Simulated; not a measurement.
# What PBE and CCSD(T) cost for AlB2H4Cl

AlB2H4Cl has 8 atoms, and is taken here as neutral and with spin multiplicity 1. A run at the CCSD(T)/def2-TZVPP level (202 basis functions) needed 34 s, on 2 threads of an Intel Xeon 6975P-C (Granite Rapids). Every run below took under a minute.

Neighbour distances include: Al–Cl 2.11 Å, Al–B 2.15 to 2.37 Å, B–B 1.53 Å, Al–H 1.58 Å. Single points, computed with an electronic-structure code. Settings: def2-TZVPP (202 functions). Hardware for each run: 2 threads of an Intel Xeon 6975P-C (Granite Rapids).

| Method | Energy (hartree) | Correlation energy (hartree) | HOMO–LUMO gap (eV) | Wall time | Notes |
| --- | --- | --- | --- | --- | --- |
| PBE-D4 | −754.35995 | – | – | 2.2 s |  |
| r²SCAN-D4 | −754.68139 | – | – | 3.7 s |  |
| B3LYP-D4 | −754.83270 | – | – | 3.1 s |  |
| PBE0-D4 | −754.43496 | – | 4.95 | 3.5 s |  |
| ωB97M-V | −754.69748 | – | – | 8.0 s |  |
| CCSD(T) | −753.70124 | −0.55308 | – | 34 s | 12 frozen orbitals |

No ratio to PBE-D4 is drawn for the higher levels, because of possibly different loads on the hosts.

The CCSD(T) run was launched with `dft run in.yaml --threads 2 --pin off --events-out ev --progress --plain --max-ram 4352MiB`.

Each time is the wall time of a single run on a host shared with other jobs, which makes it rough. The times of the program are those of a development build of December 2026. Unless noted, its times include a search for a lower state from other starts. Results belong to these settings; their convergence is not shown here.
